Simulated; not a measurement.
# C2H8ClGaSe at 2 levels of theory: results, times and hardware

C2H8ClGaSe has 13 atoms, and is taken here with a charge of −1 and with spin multiplicity 2. A run at the r²SCANh/def2-TZVP level (243 basis functions) needed 3.2 min, on 4 threads of an Arm Neoverse V1. Every run below took under five minutes.

Neighbour distances include: Ga–Se 2.79 Å, Ga–Cl 2.21 Å, Ga–C 1.97 Å, Se–H 1.47 Å. Single points with forces, computed with an electronic-structure code. Settings: unrestricted. Each one ran with 4 threads of an Arm Neoverse V1.
- revPBE-D3(BJ)-ATM (aug-cc-pVTZ, 444 functions): 4.5 min; energy −4867.41631 hartree
- r²SCANh (def2-TZVP, 243 functions; density fitting): 3.2 min; energy −4867.59585 hartree

No ratio is drawn from the two times, since the runs differ in settings.

The r²SCANh/def2-TZVP run was launched with `dft run in.yaml --threads 4 --pin off --events-out ev --progress --plain --max-ram 11315MiB`.

Each time is the wall time of a single run on a host shared with other jobs, which makes it rough. The program was a development build of December 2026, and later builds may differ in speed. Unless noted, its times include a search for a lower state from other starts. The results hold for the settings shown, and need not be converged.
